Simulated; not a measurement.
# The cost of calculations on C5H6OS2

C5H6OS2 (SMILES OCc1sccc1S) has 14 atoms, and is taken here as neutral and with spin multiplicity 1. A run at the CCSD(T)/def2-SVP level (150 basis functions) finished in 41 s, on 4 threads of an Arm Neoverse V1. Every run below took under a minute.

Neighbour distances include: C–S 1.73 to 1.79 Å, C–O 1.41 Å, C–C 1.38 to 1.51 Å, S–H 1.37 Å. Single points, computed with an electronic-structure code. Each one ran with 4 threads of an Arm Neoverse V1.

| Method | Basis | Energy (hartree) | Correlation energy (hartree) | HOMO–LUMO gap (eV) | Dipole (D) | Wall time | Notes |
| --- | --- | --- | --- | --- | --- | --- | --- |
| PBE0 | def2-SVPD (225 functions) | −1064.72672 | – | 5.94 | 2.47 | 8.4 s | also forces |
| MP2 | def2-TZVPP (354 functions) | −1064.24797 | −1.40153 | – | – | 14 s | 16 frozen orbitals |
| CCSD(T) | def2-SVP (150 functions) | −1063.48282 | −1.21966 | – | – | 41 s | 16 frozen orbitals |

No ratio to PBE0/def2-SVPD is drawn for MP2/def2-TZVPP or CCSD(T)/def2-SVP, since the runs differ in settings.

Another geometry was used too. Neighbour distances include: C–S 1.72 to 1.77 Å, C–O 1.41 Å, C–C 1.35 to 1.50 Å, S–H 1.34 Å. Single point, computed with an electronic-structure code. Settings: def2-SVP (150 functions); no search from other starts. r²SCAN-D4 took 2.4 s on 4 threads of an Arm Neoverse V1. Result: energy −1065.07845 hartree.

The CCSD(T)/def2-SVP run was launched with `dft run input.yaml --threads 4 --pin off --max-ram 7830MiB --events-out events.jsonl --progress --plain --runs-dir runs`.

Each time is the wall time of a single run on a shared host, where other jobs can slow it. The program was a development build of December 2026, and later builds may differ in speed. Unless noted, its times include a search for a lower state from other starts. Results belong to these settings; their convergence is not shown here.
